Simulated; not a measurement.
# B2SiHOF at 2 levels of theory: results, times and hardware

B2SiHOF (SMILES B=B[Si](=O)F) has 6 atoms, and is taken here as neutral and with spin multiplicity 1. A run at the r²SCAN-D4/def2-SVP level (79 basis functions) needed 1.5 s, on 1 thread of an Intel Xeon 6975P-C (Granite Rapids). Every run below took under ten seconds.

Neighbour distances include: Si–F 1.63 Å, Si–O 1.51 Å, B–Si 1.90 Å, B–B 1.49 Å. Single points, run with an electronic-structure code. Each run used 1 thread of an Intel Xeon 6975P-C (Granite Rapids).
- r²SCAN-D4 (def2-SVP, 79 functions; no search from other starts): 1.5 s; energy −514.35295 hartree, HOMO–LUMO gap 0.33 eV
- HF (STO-3G, 30 functions): 0.22 s; energy −506.56490 hartree

No ratio is drawn from the two times, since the runs differ in settings.

The r²SCAN-D4/def2-SVP run was launched with `dft run input.yaml --threads 1 --pin off --max-ram 2610MiB --events-out events.jsonl --progress --plain --runs-dir runs`.

Each time is the wall time of a single run on a shared host, where other jobs can slow it. The program was a development build of December 2026, and later builds may differ in speed. Unless noted, its times include a search for a lower state from other starts. The results hold for the settings shown, and need not be converged.
